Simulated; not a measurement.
# What wPBEh and PBE0 cost for CH3F3NV

CH3F3NV has 9 atoms, and is taken here with a charge of −1 and with spin multiplicity 2. A run at the PBE0-D3(BJ)-ATM/x2c-TZVPPall level (261 basis functions) needed 84 s, on 8 threads of an Arm Neoverse V2. Every run below took under five minutes.

Neighbour distances: V–F 1.73 Å, V–N 1.59 Å, C–N 1.41 Å, C–H 1.09 Å. Single points, run with an electronic-structure code. Each one ran with 8 threads of an Arm Neoverse V2.

| Method | Basis | Energy (hartree) | Wall time | Notes |
| --- | --- | --- | --- | --- |
| wPBEh | def2-mTZVPP (163 functions) | −1338.00753 | 44 s | unrestricted |
| PBE0-D3(BJ)-ATM | x2c-TZVPPall (261 functions) | −1343.57860 | 84 s | restricted open-shell; also forces |

No cost ratio is given, since the runs differ in settings.

The PBE0-D3(BJ)-ATM/x2c-TZVPPall run was launched with `dft run in.yaml --threads 8 --pin off --events-out ev --progress --plain --max-ram 18278MiB`.

Each time is the wall time of a single run on a shared host, where other jobs can slow it. The times of the program are those of a development build of December 2026. Unless noted, its times include a search for a lower state from other starts. Results belong to these settings; their convergence is not shown here.
